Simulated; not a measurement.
The cost of calculations on VN

The system is a crystal of composition VN. A run at the r²SCAN level (4 atoms, 14×14×6 k mesh) took 29 s, on 2 threads of an Arm Neoverse V2. Every run below took under a minute.

Cell: 4 atoms, space group P6_3/mmc, edges of 2.750, 2.750 and 5.301 Å, angles of 90°, 90° and 120°, 8.68 Å³ per atom. Single points with forces and stress, computed with an electronic-structure code. Settings: a 14×14×6 k mesh. Hardware for each run: 2 threads of an Arm Neoverse V2.

Method  Basis        Gap (eV)  Pressure (GPa)  Wall time  Notes
PBE     PAW, 420 eV  none      0.0             1.7 s      no spin polarisation
r²SCAN  PAW, 500 eV  none      −4.3            29 s       spin-polarised; also populations and fields on a grid

No ratio is drawn from the two times, since the runs differ in settings.

The r²SCAN run was launched with:
    dft run input.yaml --threads 2 --pin off --max-ram 2662MiB --backend cpu --events-out ev --progress --plain --runs-dir out

Each time is the wall time of a single run on a host shared with other jobs, which makes it rough. The times of the program are those of a development build of December 2026. With spin, its times can include a search for a lower state. Some runs may not have reached the lowest state. The results hold for the settings shown, and need not be converged.
